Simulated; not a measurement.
# What PBE and PBE0 cost for HOF

HOF has 3 atoms, and is taken here as neutral and with spin multiplicity 3, which need not be its ground state. A geometry optimisation at the PBE0/def2-TZVP level (68 basis functions) took 7.5 s, on 1 thread of an Intel Xeon 6975P-C (Granite Rapids). Every run below took under ten seconds.

Neighbour distances at the start: O–H 0.97 Å. No bond of normal length joins HO and F, which come within 1.90 Å. Geometry optimisation, run with an electronic-structure code. Settings: def2-TZVP (68 functions); unrestricted. PBE0 took 7.5 s on 1 thread of an Intel Xeon 6975P-C (Granite Rapids). Result: energy −175.38040 hartree, dipole 2.57 D.

Another geometry was used too. Neighbour distances: O–H 0.88 Å. No bond of normal length joins HO and F, which come within 1.83 Å. Single point with forces, computed with an electronic-structure code. Settings: aug-cc-pVTZ (115 functions); unrestricted. PBE-D4 took 9.9 s on 1 thread of an Intel Xeon Platinum 8488C (Sapphire Rapids). Result: energy −175.35991 hartree, dipole 1.48 D.

The PBE0/def2-TZVP run was launched with `dft run in.yaml --threads 1 --pin off --events-out ev --progress --plain --max-ram 2176MiB`.

Each time is the wall time of a single run on a host shared with other jobs, which makes it rough. The times of the program are those of a development build of December 2026. Unless noted, its times include a search for a lower state from other starts. The results hold for the settings shown, and need not be converged.
